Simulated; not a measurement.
# BeP2 at 2 levels of theory: results, times and hardware

The system is a crystal of composition BeP2. A relaxation of cell and atoms at the r²SCAN level (6 atoms, 6×6×6 k mesh) needed 3.2 min, on 1 thread of an Arm Neoverse V2.

Starting cell: 6 atoms, space group I4_1/amd, edges of 6.865 Å, angles of 149.1°, 149.1° and 44.3°, 14.18 Å³ per atom. Relaxations of cell and atoms, run with an electronic-structure code. Settings: a 6×6×6 k mesh; no spin polarisation. Each one ran with 1 thread of an Arm Neoverse V2.
- PBE (plane waves to 420 eV with PAW): 65 s; relaxed volume 16.16 Å³/atom, no gap
- r²SCAN (plane waves to 500 eV with PAW): 3.2 min; relaxed volume 17.12 Å³/atom, no gap

No ratio is drawn from the two times, since the runs differ in settings.

The r²SCAN run was launched with `dft run input.yaml --threads 1 --pin off --max-ram 3072MiB --backend cpu --events-out ev --progress --plain --runs-dir out`.

Times are wall-clock times, each measured once on a host shared with other jobs, which makes it rough. The program was a development build of December 2026, and later builds may differ in speed. Results belong to these settings; their convergence is not shown here.
